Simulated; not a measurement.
# CH3BN at 2 levels of theory: results, times and hardware

CH3BN (SMILES B1C[N]1) has 6 atoms, and is taken here as neutral and with spin multiplicity 2. A run at the r²SCAN-D4/def2-SVP level (57 basis functions) finished in 0.87 s, on 1 thread of an Intel Xeon 6975P-C (Granite Rapids). Every run below took under ten seconds.

Neighbour distances include: C–N 1.39 Å, B–N 1.32 Å, B–C 1.70 Å, C–H 1.09 Å. Single points, computed with an electronic-structure code. Settings: unrestricted. Each one ran with 1 thread of an Intel Xeon 6975P-C (Granite Rapids).
- r²SCAN-D4 (def2-SVP, 57 functions; no search from other starts): 0.87 s; energy −119.25627 hartree
- HF (STO-3G, 18 functions): 0.10 s; energy −117.15492 hartree

No ratio is drawn from the two times, since the runs differ in settings.

The r²SCAN-D4/def2-SVP run was launched with `dft run input.yaml --threads 1 --pin off --max-ram 2610MiB --events-out events.jsonl --progress --plain --runs-dir runs`.

Each time is the wall time of a single run on a shared host, where other jobs can slow it. The program was a development build of December 2026, and later builds may differ in speed. Unless noted, its times include a search for a lower state from other starts. The results hold for the settings shown, and need not be converged.
